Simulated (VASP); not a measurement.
# The cost of calculations on AcS

The system is a crystal of composition AcS. A run at the HSE06 level (2 atoms, 6×6×6 k mesh) needed 21 min in VASP, with 1 MPI rank on an Intel Xeon.

Cell: 2 atoms, space group Pm-3m, edges of 3.713 Å, angles of 90°, 25.59 Å³ per atom. Single points, computed with VASP 6.6.1. Settings: no spin polarisation.

| Method | Basis | k mesh | Gap (eV) | Pressure (GPa) | Wall time | Hardware |
| --- | --- | --- | --- | --- | --- | --- |
| PBE | PAW (Ac, S), 500 eV | 10×10×10 | none | 0.0 | 22 s | 1 MPI rank, Intel Xeon |
| r²SCAN | PAW (Ac, S), 520 eV | 10×10×10 | none | 0.2 | 93 s | 1 MPI rank, Intel Xeon Platinum 8488C (Sapphire Rapids) |
| HSE06 | PAW (Ac, S), 400 eV | 6×6×6 | none | −1.2 | 21 min | 1 MPI rank, Intel Xeon |

No ratio to PBE is drawn for r²SCAN or HSE06, since the runs differ in hardware or settings. The times of r²SCAN and HSE06 include a first step with PBE, which took 19 s and 5.1 s. A busy host probably lengthened the run of r²SCAN.

Each step of the HSE06 run was launched with `mpirun -np 1 vasp_std > vasp.out`.

Times are wall-clock times, each measured once on a shared host, where other jobs can slow it. The results hold for the settings shown, and need not be converged.
